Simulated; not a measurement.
# How long does r²SCAN take for C3H3FN2O?

C3H3FN2O (SMILES On1nccc1F) has 10 atoms, and is taken here as neutral and with spin multiplicity 1. A run at the r²SCAN-D4/def2-SVP level (113 basis functions) took 4.8 s, on 2 threads of an Intel Xeon at 2.5 GHz (Skylake/Cascade Lake).

Neighbour distances include: C–F 1.33 Å, N–O 1.37 Å, N–N 1.32 Å, C–N 1.32 to 1.34 Å. Single points, run with an electronic-structure code. Hardware for each run: 2 threads of an Intel Xeon at 2.5 GHz (Skylake/Cascade Lake).
- r²SCAN-D4 (def2-SVP, 113 functions; no search from other starts): 4.8 s; energy −400.09191 hartree, HOMO–LUMO gap 5.99 eV
- HF (STO-3G, 38 functions): 0.90 s; energy −393.22457 hartree

No cost ratio is given, since the runs differ in settings.

The r²SCAN-D4/def2-SVP run was launched with `dft run input.yaml --threads 2 --pin off --max-ram 5220MiB --events-out events.jsonl --progress --plain --runs-dir runs`.

Times are wall-clock times, each measured once on a shared host, where other jobs can slow it. The program was a development build of December 2026, and later builds may differ in speed. Unless noted, its times include a search for a lower state from other starts. The results hold for the settings shown, and need not be converged.
